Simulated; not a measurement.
# YIr3: results and run times by method

The system is a crystal of composition YIr3. A relaxation of cell and atoms at the r²SCAN level (4 atoms, 4×4×4 k mesh) took 22 s, on 1 thread of an Arm Neoverse V1. Every run below took under a minute.

Starting cell: 4 atoms, space group Pm-3m, edges of 4.117 Å, angles of 90°, 17.44 Å³ per atom. Relaxations of cell and atoms, run with an electronic-structure code. Settings: a 4×4×4 k mesh; no spin polarisation.
- PBE (plane waves to 420 eV with PAW): 8.1 s on 1 thread of an Arm Neoverse V2; relaxed volume 16.64 Å³/atom, no gap
- r²SCAN (plane waves to 500 eV with PAW): 22 s on 1 thread of an Arm Neoverse V1; relaxed volume 16.34 Å³/atom, no gap

No ratio is drawn from the two times, since the runs differ in hardware and settings.

The r²SCAN run was launched with `dft run input.yaml --threads 1 --pin off --max-ram 3072MiB --backend cpu --events-out ev --progress --plain --runs-dir out`.

Each time is the wall time of a single run on a shared host, where other jobs can slow it. The times of the program are those of a development build of December 2026. The results hold for the settings shown, and need not be converged.
